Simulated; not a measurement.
# Ca6O5 at 3 levels of theory: results, times and hardware

Ca6O5 has 11 atoms, and is taken here as neutral and with spin multiplicity 3, which need not be its ground state. A run at the PBE0-D4/def2-SVP level (214 basis functions) needed 35 s, on 4 threads of an AMD EPYC 7B13 (Zen 3). Every run below took under a minute.

Neighbour distances: Ca–Ca 3.17 to 4.31 Å, Ca–O 2.05 to 2.35 Å, O–O 1.53 Å. Single points, run with an electronic-structure code. Settings: def2-SVP (214 functions); unrestricted; no search from other starts. Hardware for each run: 4 threads of an AMD EPYC 7B13 (Zen 3).

| Method | Energy (hartree) | Wall time | Notes |
| --- | --- | --- | --- |
| PBE-D4 | −4439.61380 | 21 s | started from an earlier run |
| r²SCAN-D4 | −4440.93228 | 34 s | started from an earlier run |
| PBE0-D4 | −4439.84367 | 35 s |  |

No ratio to PBE-D4 is drawn for r²SCAN-D4 or PBE0-D4, because of different settings or a start from an earlier run. ⟨S²⟩ of the unrestricted determinant reaches 2.37, against 2.00 for a pure spin state.

The PBE0-D4 run was launched with `dft run in.yaml --threads 4 --pin off --events-out ev --progress --plain --max-ram 6963MiB`.

Each time is the wall time of a single run on a shared host, where other jobs can slow it. The program was a development build of December 2026, and later builds may differ in speed. The results hold for the settings shown, and need not be converged.
